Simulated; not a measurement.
# How long does r²SCAN take for BGeH5S?

BGeH5S (SMILES B=S.[GeH4]) has 8 atoms, and is taken here as neutral and with spin multiplicity 1. A run at the r²SCAN-D4/def2-SVP level (89 basis functions) took 0.79 s, on 2 threads of an Intel Xeon 6975P-C (Granite Rapids). Every run below took under ten seconds.

Neighbour distances: B–S 1.59 Å, Ge–H 1.48 to 1.49 Å, B–H 1.14 Å. No bond of normal length joins BHS and GeH4, which come within 3.25 Å. Single points, computed with an electronic-structure code. Each one ran with 2 threads of an Intel Xeon 6975P-C (Granite Rapids).
- r²SCAN-D4 (def2-SVP, 89 functions; no search from other starts): 0.79 s; energy −2502.57196 hartree, HOMO–LUMO gap 5.81 eV
- HF (STO-3G, 37 functions): 0.14 s; energy −2472.20567 hartree

No ratio is drawn from the two times, since the runs differ in settings.

The r²SCAN-D4/def2-SVP run was launched with `dft run input.yaml --threads 2 --pin off --max-ram 4350MiB --events-out events.jsonl --progress --plain --runs-dir runs`.

Each time is the wall time of a single run on a host shared with other jobs, which makes it rough. The program was a development build of December 2026, and later builds may differ in speed. Unless noted, its times include a search for a lower state from other starts. Results belong to these settings; their convergence is not shown here.
